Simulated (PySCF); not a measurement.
# The cost of calculations on PrOF

PrOF has 3 atoms, and is taken here with a charge of +1 and with spin multiplicity 1. A run at the B3LYP level (58 basis functions) took 2.0 s in PySCF, on 2 threads of an Arm Neoverse V1, building on an earlier run. Every run below took under ten seconds.

Neighbour distances: Pr–F 1.98 Å, Pr–O 1.79 Å. Single points with forces, run with PySCF 2.14.0. Settings: Pr lcecp-2-SVP with ECP47, O def2-SVP, F def2-SVP (58 functions); density fitting; one f electron in the core, outside the multiplicity; started from an earlier run. Each run used 2 threads of an Arm Neoverse V1.

| Method | Energy (hartree) | HOMO–LUMO gap (eV) | Wall time |
| --- | --- | --- | --- |
| BP86 | −214.11948 | 4.37 | 2.3 s |
| B3LYP | −214.04395 | 5.93 | 2.0 s |

No ratio is drawn from the two times, because of a start from an earlier run.

The B3LYP run was launched with `OMP_NUM_THREADS=2 python run.py`.

Each time is the wall time of a single run on a host shared with other jobs, which makes it rough. The results hold for the settings shown, and need not be converged.
